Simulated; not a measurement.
How long does HSE06 take for Mg2SeS?

The system is a crystal of composition Mg2SeS. A run at the HSE06 level (8 atoms, 4×4×2 k mesh) needed 54 s, on 4 threads of an Intel Xeon at 2.6 GHz (Ice Lake). Every run below took under a minute.

Cell: 8 atoms, space group P4/nmm, edges of 3.782, 3.782 and 10.670 Å, angles of 90°, 19.08 Å³ per atom. Single points with forces, stress and bands on a path, run with an electronic-structure code. Settings: no spin polarisation. Hardware for each run: 4 threads of an Intel Xeon at 2.6 GHz (Ice Lake).

Method  Basis        k mesh  Gap (eV)  Pressure (GPa)  Largest force (eV/Å)  Wall time  Notes
PBE     PAW, 420 eV  8×8×4   2.23      1.2             0.027                 6.4 s
r²SCAN  PAW, 500 eV  8×8×4   2.90      0.0             0.003                 8.8 s
HSE06   PAW, 420 eV  4×4×2   3.15      −0.2            0.014                 54 s
PBE0    PAW, 420 eV  4×4×2   3.86      −0.2            0.015                 50 s       also fields on a grid

No ratio to PBE is drawn for r²SCAN, HSE06 or PBE0, since the runs differ in settings.

Starting cell: 8 atoms, space group P4/nmm, edges of 3.805, 3.805 and 10.732 Å, angles of 90°, 19.42 Å³ per atom. Relaxation of cell and atoms, run with an electronic-structure code. Settings: plane waves to 500 eV with PAW; a 6×6×2 k mesh; no spin polarisation. r²SCAN took 18 s on 4 threads of an Intel Xeon at 2.6 GHz (Ice Lake). Result: relaxed volume 19.08 Å³/atom, gap 2.90 eV.

The HSE06 run was launched with:
    dft run input.yaml --threads 4 --pin off --max-ram 5529MiB --backend cpu --events-out ev --progress --plain --runs-dir out

Each time is the wall time of a single run on a shared host, where other jobs can slow it. The times of the program are those of a development build of December 2026. Gaps are read on the k mesh, which can miss the band edges. The results hold for the settings shown, and need not be converged.
